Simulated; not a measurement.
C6H13Cl: results and run times by method

C6H13Cl (SMILES CCCCC(C)Cl) has 20 atoms, and is taken here as neutral and with spin multiplicity 1. A run at the CCSD(T)/def2-TZVPP level (410 basis functions) needed 36 s, on one NVIDIA H100 GPU and 2 threads of an AMD EPYC 7R13 (Zen 3). Every run below took under a minute.

Neighbour distances: C–Cl 1.81 Å, C–C 1.51 to 1.52 Å, C–H 1.09 to 1.10 Å. Single points, computed with an electronic-structure code. Each one ran with one NVIDIA H100 GPU and 2 threads of an AMD EPYC 7R13 (Zen 3).

Method     Basis                       Energy (hartree)  Correlation energy (hartree)  HOMO–LUMO gap (eV)  Dipole (D)  Wall time  Notes
BLYP-D4    def2-TZVPP (410 functions)  −696.66047        –                             6.63                –           4.3 s
revPBE-D4  def2-TZVPP (410 functions)  −696.66980        –                             6.70                –           4.4 s
B97M-V     def2-TZVPP (410 functions)  −696.67287        –                             7.44                –           6.5 s
r²SCAN-D4  def2-TZVPP (410 functions)  −696.60438        –                             7.29                2.07        6.0 s      also forces
HSE06-D4   def2-TZVPP (410 functions)  −696.32619        –                             8.38                –           7.0 s
LC-ωPBE    def2-TZVPP (410 functions)  −696.51681        –                             14.20               –           5.0 s
PBE0-D4    def2-TZVPP (410 functions)  −696.35033        –                             9.17                –           4.8 s
B2PLYP     def2-TZVPP (410 functions)  −696.41875        –                             –                   –           7.5 s      11 frozen orbitals
MP2        def2-QZVPP (802 functions)  −695.74474        −1.33289                      –                   –           9.0 s      11 frozen orbitals
RPA@PBE    def2-TZVPP (410 functions)  −696.41417        −2.09408                      –                   –           4.3 s      11 frozen orbitals
CCSD(T)    def2-TZVPP (410 functions)  −695.76943        −1.38137                      –                   –           36 s       11 frozen orbitals

No ratio to BLYP-D4/def2-TZVPP is drawn for the higher levels, because of different settings or a GPU on a shared host.

The CCSD(T)/def2-TZVPP run was launched with:
    dft run in.yaml --threads 2 --pin off --events-out ev --progress --plain --max-ram 32768MiB --backend cuda --devices 0, --max-vram 18GiB

Each time is the wall time of a single run on a shared host, where other jobs can slow it. Other jobs may have used the GPU too. The times of the program are those of a development build of December 2026. Unless noted, its times include a search for a lower state from other starts. The results hold for the settings shown, and need not be converged.
